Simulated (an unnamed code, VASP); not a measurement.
# How long does HSE06 take for Li3SCl?

The system is a crystal of composition Li3SCl. A run at the HSE06 level (5 atoms, 4×4×4 k mesh) needed 7.8 min in VASP, with 1 MPI rank on an Intel Xeon Platinum 8481C (Sapphire Rapids).

Cell: 5 atoms, space group Pm-3m, edges of 4.579 Å, angles of 90°, 19.20 Å³ per atom. Single points, run with VASP 6.6.1. Settings: plane waves to 520 eV with PAW (Cl, Li_sv, S); a 4×4×4 k mesh; no spin polarisation.

| Method | Gap (eV) | Wall time | Hardware | Notes |
| --- | --- | --- | --- | --- |
| PBE | 4.12 | 40 s | 1 MPI rank, AMD EPYC 7R43 (Zen 3) |  |
| r²SCAN | 4.66 | 2.3 min | 1 MPI rank, AMD EPYC 7R43 (Zen 3) |  |
| HSE06 | 5.25 | 7.8 min | 1 MPI rank, Intel Xeon Platinum 8481C (Sapphire Rapids) | PRECFOCK = Fast; also fields on a grid |

No ratio to PBE is drawn for r²SCAN or HSE06, because of different hardware or settings or possibly different loads on the hosts. From PBE to HSE06 the gap goes from 4.12 to 5.25 eV. The times of r²SCAN and HSE06 include a first step with PBE, which took 32 s and 15 s. A busy host probably lengthened the runs of PBE and r²SCAN.

Starting cell: 5 atoms, space group Pm-3m, edges of 4.546 Å, angles of 90°, 18.79 Å³ per atom. Relaxation of cell and atoms, computed with the unnamed code. Settings: plane waves to 500 eV with PAW; a 6×6×6 k mesh; no spin polarisation; r²SCAN+rVV10. Result: relaxed volume 18.95 Å³/atom, gap 4.65 eV.

Each step of the HSE06 run was launched with `mpirun -np 1 vasp_std > vasp.out`.

Each time is the wall time of a single run on a shared host, where other jobs can slow it. Gaps are read on the k mesh, which can miss the band edges. The results hold for the settings shown, and need not be converged.
